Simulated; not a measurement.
# C2H6ClF3Si2: results and run times by method

C2H6ClF3Si2 (SMILES C[Si]([SiH3])(Cl)C(F)(F)F) has 14 atoms, and is taken here as neutral and with spin multiplicity 1. A run at the CCSD(T)/def2-SVP level (154 basis functions) took 76 s, on 4 threads of an Arm Neoverse N1. Every run below took under five minutes.

Neighbour distances include: Si–Cl 2.08 Å, Si–Si 2.34 Å, Si–C 1.87 to 1.94 Å, C–F 1.35 to 1.36 Å. Single points, computed with an electronic-structure code. Hardware for each run: 4 threads of an Arm Neoverse N1.

| Method | Basis | Energy (hartree) | Correlation energy (hartree) | Wall time | Notes |
| --- | --- | --- | --- | --- | --- |
| MP2 | def2-TZVPP (365 functions) | −1416.68745 | −1.50930 | 20 s | 20 frozen orbitals |
| CCSD(T) | def2-SVP (154 functions) | −1415.59520 | −1.24688 | 76 s | 20 frozen orbitals |

No ratio is drawn from the two times, since the runs differ in settings.

Another geometry was used too. Neighbour distances include: Si–Cl 2.03 Å, Si–Si 2.33 Å, Si–C 1.90 to 1.97 Å, C–F 1.35 Å. Single point, computed with an electronic-structure code. Settings: def2-SVP (154 functions); no search from other starts. r²SCAN-D4 took 4.5 s on 4 threads of an Arm Neoverse N1. Result: energy −1417.73470 hartree.

The CCSD(T)/def2-SVP run was launched with `dft run input.yaml --threads 4 --pin off --max-ram 7830MiB --events-out events.jsonl --progress --plain --runs-dir runs`.

Times are wall-clock times, each measured once on a host shared with other jobs, which makes it rough. The times of the program are those of a development build of December 2026. Unless noted, its times include a search for a lower state from other starts. Results belong to these settings; their convergence is not shown here.
